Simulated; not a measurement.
# What PBE and r²SCAN cost for GaGeTe

The system is a crystal of composition GaGeTe. A relaxation of cell and atoms at the r²SCAN level (12 atoms, 12×12×2 k mesh) took 13 min, on 4 threads of an Arm Neoverse V1.

Starting cell: 12 atoms, space group P6_3mc, edges of 4.071, 4.071 and 23.014 Å, angles of 90°, 90° and 120°, 27.53 Å³ per atom. Relaxations of cell and atoms, run with an electronic-structure code. Settings: a 12×12×2 k mesh; no spin polarisation. Hardware for each run: 4 threads of an Arm Neoverse V1.

| Method | Basis | Relaxed volume (Å³/atom) | Gap (eV) | Wall time |
| --- | --- | --- | --- | --- |
| LDA | PAW, 420 eV | 26.45 | 0.02 | 7.8 min |
| PBE | PAW, 420 eV | 30.86 | 0.33 | 11 min |
| r²SCAN | PAW, 500 eV | 28.73 | 0.61 | 13 min |

No ratio to PBE is drawn for r²SCAN, since the runs differ in settings.

The r²SCAN run was launched with `dft run input.yaml --threads 4 --pin off --max-ram 10240MiB --backend cpu --events-out ev --progress --plain --runs-dir out`.

Each time is the wall time of a single run on a shared host, where other jobs can slow it. The program was a development build of December 2026, and later builds may differ in speed. Gaps are read on the k mesh, which can miss the band edges. The results hold for the settings shown, and need not be converged.
